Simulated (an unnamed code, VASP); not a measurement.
# The cost of calculations on LaCuO3

The system is a crystal of composition LaCuO3. A run at the HSE06 level (5 atoms, 6×6×6 k mesh) took 75 s in the unnamed code, on 4 threads of an Intel Xeon 6975P-C (Granite Rapids), building on an earlier run.

Cell: 5 atoms, space group Pm-3m, edges of 3.882, 3.882 and 3.883 Å, angles of 90°, 11.70 Å³ per atom. Single points with forces, stress and populations, computed with the unnamed code. Settings: plane waves to 420 eV with PAW; a 6×6×6 k mesh. Hardware for each run: 4 threads of an Intel Xeon 6975P-C (Granite Rapids).
- PBE+U (U = 4 eV on Cu; no spin polarisation): 1.6 s; no gap, pressure 0.1 GPa
- HSE06 (spin-polarised; started from an earlier run; also fields on a grid): 75 s; no gap, pressure −6.6 GPa, net moment 0.08 μB

No cost ratio is given, since the runs differ in settings.

Another cell: 5 atoms, space group Pm-3m, edges of 3.881, 3.881 and 3.884 Å, angles of 90°, 11.70 Å³ per atom. Single point with forces, stress and populations, run with VASP 6.6.1. Settings: plane waves to 660 eV with PAW (Cu, La, O); a 6×6×6 k mesh; spin-polarised; r²SCAN+rVV10+U (U = 2 eV on Cu), with 1 MPI rank on an Intel Xeon Platinum 8488C (Sapphire Rapids). Result: no gap, pressure −8.0 GPa, net moment 0.08 μB.

Starting cell: 5 atoms, space group Pm-3m, edges of 3.831, 3.831 and 3.838 Å, angles of 90°, 11.27 Å³ per atom. Relaxation at fixed volume, computed with the unnamed code. Further output: populations. Settings: plane waves to 420 eV with PAW; a 6×6×6 k mesh; spin-polarised. HSE06 took 4.0 min on 4 threads of an Intel Xeon 6975P-C (Granite Rapids). Result: no gap, net moment 0.08 μB.

The HSE06 (single point) run was launched with `dft run input.yaml --threads 4 --pin off --max-ram 8192MiB --backend cpu --events-out ev --progress --plain --runs-dir out`.

Times are wall-clock times, each measured once on a shared host, where other jobs can slow it. The unnamed code was a development build of December 2026, and later builds may differ in speed. With spin, its times can include a search for a lower state. The results hold for the settings shown, and need not be converged.
